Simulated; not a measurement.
# Timings for C2H7BGeSi: r²SCAN, CCSD(T) and more

C2H7BGeSi (SMILES [BH2][GeH2][SiH2]C#C) has 12 atoms, and is taken here as neutral and with spin multiplicity 1. A run at the CCSD(T)/def2-SVP level (127 basis functions) finished in 41 s, on 2 threads of an Intel Xeon at 2.5 GHz (Skylake/Cascade Lake). Every run below took under a minute.

Neighbour distances include: Ge–Si 2.40 Å, B–Ge 2.04 Å, Si–C 1.83 Å, C–C 1.22 Å. Single points, computed with an electronic-structure code. Hardware for each run: 2 threads of an Intel Xeon at 2.5 GHz (Skylake/Cascade Lake).

| Method | Basis | Energy (hartree) | Correlation energy (hartree) | Wall time | Notes |
| --- | --- | --- | --- | --- | --- |
| MP2 | def2-TZVPP (281 functions) | −2469.54121 | −0.78527 | 26 s | 17 frozen orbitals |
| CCSD(T) | def2-SVP (127 functions) | −2469.01462 | −0.74155 | 41 s | 17 frozen orbitals |

No cost ratio is given, since the runs differ in settings.

Another geometry was used too. Neighbour distances include: Ge–Si 2.36 Å, B–Ge 1.99 Å, Si–C 1.85 Å, C–C 1.20 Å. Single point, computed with an electronic-structure code. Settings: def2-SVP (127 functions); no search from other starts. r²SCAN-D4 took 8.8 s on 2 threads of an Intel Xeon at 2.5 GHz (Skylake/Cascade Lake). Result: energy −2471.12668 hartree, HOMO–LUMO gap 3.81 eV.

The CCSD(T)/def2-SVP run was launched with `dft run input.yaml --threads 2 --pin off --max-ram 5220MiB --events-out events.jsonl --progress --plain --runs-dir runs`.

Each time is the wall time of a single run on a host shared with other jobs, which makes it rough. The program was a development build of December 2026, and later builds may differ in speed. Unless noted, its times include a search for a lower state from other starts. The results hold for the settings shown, and need not be converged.
